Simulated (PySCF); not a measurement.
What PBE and CCSD(T) cost for GeHCl4F

GeHCl4F has 7 atoms, and is taken here as neutral and with spin multiplicity 1. A run at the CCSD(T)/def2-TZVP level (233 basis functions) needed 10 min in PySCF, on 4 threads of an Intel Xeon 6975P-C (Granite Rapids).

Neighbour distances: Ge–Cl 2.11 to 2.14 Å, F–H 0.93 Å. No bond of normal length joins GeCl4 and HF, which come within 2.35 Å. Single points, computed with PySCF 2.14.0. Settings: def2-TZVPP (261 functions); density fitting. Each run used 2 threads of an AMD EPYC 9R45 (Zen 5).

Method     Energy (hartree)  HOMO–LUMO gap (eV)  Dipole (D)  Wall time  Notes
PBE-D4     −4017.38213       4.92                1.82        11 s
SVWN5      −4008.83636       4.75                1.88        8.1 s
r²SCAN-D4  −4018.36668       5.52                1.82        17 s
B3LYP-D4   −4018.64596       6.73                1.85        8.4 s
PBE0-D4    −4017.58170       7.36                1.84        8.4 s
ωB97M-V    −4018.30750       11.71               1.82        41 s
PBE-QIDH   −4016.85715       –                   –           9.0 s      35 frozen orbitals

With matching settings and hardware, r²SCAN-D4 took about 1.6 times as long as PBE-D4, ωB97M-V about 3.7 times and PBE-QIDH about 0.81 times. A ratio under one can come from fewer iterations or a quieter host.

Another geometry was used too. Neighbour distances: Ge–Cl 2.11 to 2.14 Å, F–H 0.92 Å. No bond of normal length joins GeCl4 and HF, which come within 2.35 Å. Single points, computed with PySCF 2.14.0. Settings: density fitting. Hardware for each run: 4 threads of an Intel Xeon 6975P-C (Granite Rapids).

Method   Basis                       Energy (hartree)  Correlation energy (hartree)  Wall time  Notes
MP2      def2-TZVPP (261 functions)  −4014.93287       −1.26530                      3.3 s      30 frozen orbitals
CCSD(T)  def2-TZVP (233 functions)   −4015.02420       −1.35879                      10 min     30 frozen orbitals

No ratio is drawn from the two times, since the runs differ in settings.

The CCSD(T)/def2-TZVP run was launched with:
    python input.py

Each time is the wall time of a single run on a host shared with other jobs, which makes it rough. Results belong to these settings; their convergence is not shown here.
